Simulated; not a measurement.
Cd2SF2: results and run times by method

Cd2SF2 has 5 atoms, and is taken here with a charge of −1 and with spin multiplicity 2. A run at the PBE0-D4/def2-TZVPD level (206 basis functions) took 9.0 s, on 4 threads of an Arm Neoverse V1, building on an earlier run. Every run below took under a minute.

Neighbour distances: Cd–Cd 3.47 Å, Cd–S 2.32 Å, Cd–F 1.93 Å. Single points, computed with an electronic-structure code. Settings: def2-TZVPD (206 functions); unrestricted; no search from other starts; core potential; started from an earlier run. Each one ran with 4 threads of an Arm Neoverse V1.

Method     Energy (hartree)  Wall time
PBE-D4     −933.32300        4.5 s
r²SCAN-D4  −933.67018        13 s
PBE0-D4    −933.31790        9.0 s

No ratio to PBE-D4 is drawn for r²SCAN-D4 or PBE0-D4, because of a start from an earlier run. The highest filled level lies above zero in at least one run, where the extra charge is then held only by the finite basis.

The PBE0-D4 run was launched with:
    dft run in.yaml --threads 4 --pin off --events-out ev --progress --plain --max-ram 3916MiB

Times are wall-clock times, each measured once on a host shared with other jobs, which makes it rough. The program was a development build of December 2026, and later builds may differ in speed. Results belong to these settings; their convergence is not shown here.
